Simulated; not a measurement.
# How long does PBE0 take for C6H7Cl3HfSe?

C6H7Cl3HfSe has 18 atoms, and is taken here as neutral and with spin multiplicity 3, which need not be its ground state. A run at the PBE0-D4/def2-TZVP level (427 basis functions) needed 17 s, on one NVIDIA H100 GPU and 2 threads of an AMD EPYC 7R13 (Zen 3).

Neighbour distances include: Hf–Se 3.69 Å, Hf–Cl 2.37 to 2.38 Å, Hf–C 2.49 to 2.51 Å, C–Se 1.90 to 1.95 Å. Single points, computed with an electronic-structure code. Settings: def2-TZVP (427 functions); unrestricted; no search from other starts; density fitting; core potential. Each run used one NVIDIA H100 GPU and 2 threads of an AMD EPYC 7R13 (Zen 3).

| Method | Energy (hartree) | Wall time | Notes |
| --- | --- | --- | --- |
| PBE-D4 | −4062.12324 | 16 s | started from an earlier run |
| r²SCAN-D4 | −4063.10707 | 20 s | started from an earlier run |
| PBE0-D4 | −4062.29519 | 17 s |  |

No ratio to PBE-D4 is drawn for r²SCAN-D4 or PBE0-D4, because of different settings or a start from an earlier run.

The PBE0-D4 run was launched with `dft run in.yaml --threads 2 --pin off --events-out ev --progress --plain --max-ram 32768MiB --backend cuda --devices 0, --max-vram 18GiB`.

Times are wall-clock times, each measured once on a shared host, where other jobs can slow it. Other jobs may have used the GPU too. The program was a development build of December 2026, and later builds may differ in speed. The results hold for the settings shown, and need not be converged.
